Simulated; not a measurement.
# C5H5BBrN at 3 levels of theory: results, times and hardware

C5H5BBrN (SMILES Bc1ccc(Br)nc1) has 13 atoms, and is taken here as neutral and with spin multiplicity 1. A run at the CCSD(T)/def2-SVP level (155 basis functions) needed 2.7 min, on 2 threads of an Intel Xeon at 2.5 GHz (Skylake/Cascade Lake). Every run below took under five minutes.

Neighbour distances include: C–Br 1.91 Å, C–N 1.33 to 1.34 Å, C–C 1.40 to 1.42 Å, B–C 1.54 Å. Single points, run with an electronic-structure code. Hardware for each run: 2 threads of an Intel Xeon at 2.5 GHz (Skylake/Cascade Lake).
- MP2 (def2-TZVPP, 335 functions; 16 frozen orbitals): 61 s; energy −2845.22350 hartree, correlation energy −1.34741 hartree
- CCSD(T) (def2-SVP, 155 functions; 16 frozen orbitals): 2.7 min; energy −2844.46017 hartree, correlation energy −1.19887 hartree

No cost ratio is given, since the runs differ in settings.

Another geometry was used too. Neighbour distances include: C–Br 1.90 Å, C–N 1.31 to 1.32 Å, C–C 1.38 to 1.41 Å, B–C 1.55 Å. Single point, computed with an electronic-structure code. Settings: def2-SVP (155 functions); no search from other starts. r²SCAN-D4 took 6.9 s on 2 threads of an Intel Xeon at 2.5 GHz (Skylake/Cascade Lake). Result: energy −2846.59445 hartree, HOMO–LUMO gap 3.55 eV.

The CCSD(T)/def2-SVP run was launched with `dft run input.yaml --threads 2 --pin off --max-ram 5220MiB --events-out events.jsonl --progress --plain --runs-dir runs`.

Each time is the wall time of a single run on a shared host, where other jobs can slow it. The program was a development build of December 2026, and later builds may differ in speed. Unless noted, its times include a search for a lower state from other starts. The results hold for the settings shown, and need not be converged.
